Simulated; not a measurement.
# What PBE0 and CCSD(T) cost for CH2SSi2

CH2SSi2 has 6 atoms, and is taken here as neutral and with spin multiplicity 1. A run at the CCSD(T)/def2-TZVP level (154 basis functions) took 16 s, on 2 threads of an Arm Neoverse V1.

Neighbour distances include: Si–S 2.26 Å, Si–Si 2.64 Å, C–S 1.87 Å, Si–C 1.88 Å. Single points, computed with an electronic-structure code. Each one ran with 2 threads of an Arm Neoverse V1.

| Method | Basis | Energy (hartree) | Correlation energy (hartree) | HOMO–LUMO gap (eV) | Dipole (D) | Wall time | Notes |
| --- | --- | --- | --- | --- | --- | --- | --- |
| PBE0 | def2-TZVPD (187 functions) | −1016.07794 | – | 5.98 | 0.86 | 6.6 s | also forces |
| CCSD(T) | def2-TZVP (154 functions) | −1015.03393 | −0.61734 | – | – | 16 s | 16 frozen orbitals |

No cost ratio is given, since the runs differ in settings.

The CCSD(T)/def2-TZVP run was launched with `dft run input.yaml --threads 2 --pin off --max-ram 4350MiB --events-out events.jsonl --progress --plain --runs-dir runs`.

Each time is the wall time of a single run on a host shared with other jobs, which makes it rough. The program was a development build of December 2026, and later builds may differ in speed. Unless noted, its times include a search for a lower state from other starts. Results belong to these settings; their convergence is not shown here.
